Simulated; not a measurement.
Timings for C5H6O2: HF and B3LYP

C5H6O2 (SMILES OCc1ccco1) has 13 atoms, and is taken here as neutral and with spin multiplicity 3, which need not be its ground state. A run at the B3LYP/6-31G* level (117 basis functions) finished in 44 s, on 1 thread of an Arm Neoverse V1. Every run below took under a minute.

Neighbour distances: C–O 1.35 to 1.42 Å, C–C 1.35 to 1.48 Å, O–H 0.96 Å, C–H 1.08 to 1.10 Å. Single points, computed with an electronic-structure code. Settings: unrestricted. Each one ran with 1 thread of an Arm Neoverse V1.

Method  Basis                   Energy (hartree)  Wall time
HF      3-21G (75 functions)    −340.47137        2.9 s
B3LYP   6-31G* (117 functions)  −344.39152        44 s

No ratio is drawn from the two times, since the runs differ in settings. ⟨S²⟩ of the unrestricted determinant reaches 2.21, against 2.00 for a pure spin state.

The B3LYP/6-31G* run was launched with:
    dft run in.yaml --threads 1 --pin off --max-ram 3480MiB --events-out events.jsonl --progress --plain --runs-dir runs

Each time is the wall time of a single run on a shared host, where other jobs can slow it. The times of the program are those of a development build of December 2026. Unless noted, its times include a search for a lower state from other starts. The results hold for the settings shown, and need not be converged.
